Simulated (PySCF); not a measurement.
# The cost of calculations on C6H12BBrO

C6H12BBrO (SMILES COB(Br)C1CC(C)C1) has 21 atoms, and is taken here as neutral and with spin multiplicity 1. An NMR calculation at the PBE0/pcSseg-1 level (237 basis functions) took 52 s in PySCF, on 1 thread of an Arm Neoverse V2.

Neighbour distances include: B–Br 1.96 Å, C–O 1.41 Å, B–O 1.34 Å, C–C 1.52 to 1.56 Å. NMR calculations, run with PySCF 2.14.0 (with in-house routines). Settings: pcSseg-1 (237 functions); density fitting. Each one ran with 1 thread of an Arm Neoverse V2.
- PBE0 (also field gradients and fields on a grid): 52 s; mean C shielding 152.2 ppm, mean H shielding 29.00 ppm, HOMO–LUMO gap 7.83 eV
- ωB97X-D: 59 s; mean C shielding 153.0 ppm, mean H shielding 29.16 ppm, HOMO–LUMO gap 11.55 eV

No cost ratio is given, since the runs differ in settings.

Each time is the wall time of a single run on a shared host, where other jobs can slow it. Results belong to these settings; their convergence is not shown here.
